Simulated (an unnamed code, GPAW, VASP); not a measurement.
What PBE and G₀W₀+BSE@PBE cost for AlP

The system is a crystal of composition AlP. A run at the G₀W₀+BSE@PBE level (2 atoms, 4×4×4 k mesh) took 76 s in VASP, with 1 MPI rank on an Intel Xeon Platinum 8259CL (Cascade Lake).

Cell: 2 atoms, space group F-43m, edges of 3.854 Å, angles of 60°, 20.25 Å³ per atom. Single points, run with VASP 6.6.1. Settings: no spin polarisation.

Method        Basis                      k mesh  Gap (eV)  Lowest direct exciton (eV)  Pressure (GPa)  Wall time  Hardware                                                  Notes
PBE           PAW (Al_GW, P_GW), 450 eV  4×4×4   1.55      –                           3.0             9.6 s      1 MPI rank, Intel Xeon Platinum 8259CL (Cascade Lake)     also fields on a grid
r²SCAN        PAW (Al, P), 290 eV        5×5×5   2.16      –                           –               24 s       1 MPI rank, Intel Xeon 6975P-C (Granite Rapids)           also bands on a path
B3LYP         PAW (Al, P), 450 eV        6×6×6   2.94      –                           3.3             2.3 min    4 MPI ranks, Intel Xeon Platinum 8488C (Sapphire Rapids)  PRECFOCK = Fast; also bands on a path
HSE06         PAW (Al, P), 400 eV        4×4×4   2.27      –                           1.4             54 s       1 MPI rank, Intel Xeon Platinum 8375C (Ice Lake)
HSE06         PAW (Al, P), 520 eV        6×6×6   2.28      –                           1.0             3.7 min    4 MPI ranks, Intel Xeon Platinum 8488C (Sapphire Rapids)  PRECFOCK = Fast; also bands on a path
PBE0          PAW (Al, P), 400 eV        4×4×4   3.01      –                           1.2             55 s       1 MPI rank, Intel Xeon Platinum 8375C (Ice Lake)          also fields on a grid
PBE0          PAW (Al, P), 400 eV        8×8×8   2.94      –                           0.9             39 min     1 × NVIDIA H100 + 1 MPI rank, AMD EPYC 7R13 (Zen 3)
evGW₀@HSE06   PAW (Al_GW, P_GW), 300 eV  4×4×4   2.70      –                           –               77 s       4 MPI ranks, Intel Xeon 6975P-C (Granite Rapids)          188 bands; screening to 160 eV; 4 iterations; PRECFOCK = Fast
evGW₀@PBE     PAW (Al_GW, P_GW), 300 eV  4×4×4   2.45      –                           –               43 s       4 MPI ranks, Intel Xeon 6975P-C (Granite Rapids)          188 bands; screening to 160 eV; 4 iterations; PRECFOCK = Fast
evGW₀@PBE0    PAW (Al_GW, P_GW), 300 eV  4×4×4   2.87      –                           –               66 s       4 MPI ranks, Intel Xeon 6975P-C (Granite Rapids)          188 bands; screening to 160 eV; 4 iterations; PRECFOCK = Fast
G₀W₀+BSE@PBE  PAW (Al_GW, P_GW), 450 eV  4×4×4   2.16      3.91                        –               76 s       1 MPI rank, Intel Xeon Platinum 8259CL (Cascade Lake)     57 bands; screening to 100 eV; BSE over 4 filled and 4 empty bands; PRECFOCK = Fast in GW

No ratio to PBE is drawn for the higher levels, since the runs differ in hardware or settings. The 2.70 eV of evGW₀@HSE06 is a quasiparticle gap; its starting point has 2.29 eV. The exciton of G₀W₀+BSE@PBE is to be compared with that run's direct quasiparticle gap of 4.23 eV. The times of B3LYP, HSE06 (4×4×4 mesh), HSE06 (6×6×6 mesh), PBE0 (CPU) and PBE0 (GPU) include a first step with PBE, which took 4.3 s, 3.0 s, 2.4 s, 3.7 s and 31 s. Of the 76 s for G₀W₀+BSE@PBE, the GW step itself took 32 s and the BSE step took 17 s.

Another cell: 2 atoms, space group F-43m, edges of 3.874 Å, angles of 60°, 20.55 Å³ per atom. Single points, computed with the unnamed code. Settings: no spin polarisation.

Method      Basis                               k mesh  Gap (eV)  Pressure (GPa)  Correlation energy (eV/atom)  Notes
PBE         PAW, 420 eV                         6×6×6   1.60      1.4             –                             also forces and stress
r²SCAN      PAW, 500 eV                         6×6×6   1.92      0.0             –                             also forces and stress
PBE0        PAW (an earlier set), 420 eV        8×8×8   2.96      −0.3            –                             also forces, stress, DOS, Bader charges, populations and fields on a grid
RPA@PBE     norm-conserving potentials, 599 eV  6×6×6   –         –               −6.120                        response to 299 eV, extrapolated
G₀W₀@HSE06  PAW, 420 eV                         6×6×6   2.71      –               –                             225 empty bands; screening to 180 eV; contour deformation
G₀W₀@PBE    PAW, 420 eV                         6×6×6   2.41      –               –                             437 empty bands; screening to 260 eV; contour deformation
G₀W₀@PBE0   PAW, 420 eV                         6×6×6   2.89      –               –                             225 empty bands; screening to 180 eV; contour deformation

No ratio to PBE is drawn for the higher levels, since the runs differ in hardware and settings. The 2.71 eV of G₀W₀@HSE06 is a quasiparticle gap; its starting point has 2.28 eV.

Starting cell: 2 atoms, space group F-43m, edges of 3.854 Å, angles of 60°, 20.25 Å³ per atom. Relaxations of cell and atoms, computed with the unnamed code. Further output: fields on a grid. Settings: no spin polarisation.

Method  Basis        k mesh    Relaxed volume (Å³/atom)  Gap (eV)
PBE     PAW, 420 eV  8×8×8     20.87                     1.63
r²SCAN  PAW, 500 eV  12×12×12  20.55                     1.93
HF      PAW, 420 eV  4×4×4     21.28                     7.96
HSE06   PAW, 420 eV  4×4×4     20.60                     2.30

No ratio to PBE is drawn for r²SCAN or HSE06, since the runs differ in hardware and settings.

The cell is the same as at the start just above. Single points, computed with GPAW 26.7.0. Settings: plane waves to 450 eV with PAW; no spin polarisation.

Method    k mesh  Gap (eV)  Notes
PBE       7×7×7   1.70      also stress
HF        4×4×4   7.92
G₀W₀@PBE  4×4×4   2.36      screening to 250 eV, extrapolated; plasmon pole

No ratio to PBE is drawn for G₀W₀@PBE, since the runs differ in hardware and settings. The 2.36 eV of G₀W₀@PBE is a quasiparticle gap; its starting point has 1.54 eV.

Each step of the G₀W₀+BSE@PBE run was launched with:
    mpirun -np 1 vasp_std > vasp.out

Times are wall-clock times, each measured once on a shared host, where other jobs can slow it. Other jobs may have used the GPU too. Gaps are read on the k mesh, which can miss the band edges. Results belong to these settings; their convergence is not shown here.
